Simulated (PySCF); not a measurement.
The cost of calculations on C3H15BO3SSi2Ti

C3H15BO3SSi2Ti has 26 atoms, and is taken here as neutral and with spin multiplicity 1. An NMR calculation at the PBE0/pcSseg-1 level (311 basis functions) needed 7.1 min in PySCF, on 1 thread of an Intel Xeon at 2.5 GHz. Every run below took under ten minutes.

Neighbour distances include: Ti–S 2.34 Å, Ti–Si 3.27 to 3.31 Å, Ti–O 1.70 to 1.71 Å, Ti–C 2.87 to 2.88 Å. NMR calculations with field gradients and a triplet excitation, run with PySCF 2.14.0 (with in-house routines). Settings: density fitting. Hardware for each run: 1 thread of an Intel Xeon at 2.5 GHz.

Method  Basis                     Mean C shielding (ppm)  Mean H shielding (ppm)  HOMO–LUMO gap (eV)  Wall time  Notes
BLYP    pcSseg-0 (159 functions)  114.7                   28.58                   1.49                2.2 min    continuum solvent, tetrahydrofuran
PBE0    pcSseg-1 (311 functions)  120.6                   27.32                   3.05                7.1 min

No ratio is drawn from the two times, since the runs differ in settings.

Times are wall-clock times, each measured once on a host shared with other jobs, which makes it rough. The results hold for the settings shown, and need not be converged.
